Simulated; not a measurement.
# C5H5FO2S: results and run times by method

C5H5FO2S (SMILES C=C(S)C1(F)OCC1=O) has 14 atoms, and is taken here as neutral and with spin multiplicity 1. A run at the CCSD(T)/def2-SVP level (155 basis functions) needed 2.8 min, on 2 threads of an Intel Xeon at 2.5 GHz (Skylake/Cascade Lake). Every run below took under five minutes.

Neighbour distances include: C–S 1.77 Å, C–F 1.36 Å, C–O 1.19 to 1.43 Å, C–C 1.34 to 1.55 Å. Single points, computed with an electronic-structure code. Each run used 2 threads of an Intel Xeon at 2.5 GHz (Skylake/Cascade Lake).
- MP2 (def2-TZVPP, 360 functions; 13 frozen orbitals): 58 s; energy −840.73332 hartree, correlation energy −1.66965 hartree
- CCSD(T) (def2-SVP, 155 functions; 13 frozen orbitals): 2.8 min; energy −839.82761 hartree, correlation energy −1.42597 hartree

No ratio is drawn from the two times, since the runs differ in settings.

Another geometry was used too. Neighbour distances include: C–S 1.77 Å, C–F 1.38 Å, C–O 1.19 to 1.44 Å, C–C 1.33 to 1.54 Å. Single point, run with an electronic-structure code. Settings: def2-SVP (155 functions); no search from other starts. r²SCAN-D4 took 7.2 s on 2 threads of an Intel Xeon at 2.5 GHz (Skylake/Cascade Lake). Result: energy −841.24118 hartree, HOMO–LUMO gap 3.08 eV.

The CCSD(T)/def2-SVP run was launched with `dft run input.yaml --threads 2 --pin off --max-ram 5220MiB --events-out events.jsonl --progress --plain --runs-dir runs`.

Each time is the wall time of a single run on a host shared with other jobs, which makes it rough. The program was a development build of December 2026, and later builds may differ in speed. Unless noted, its times include a search for a lower state from other starts. Results belong to these settings; their convergence is not shown here.
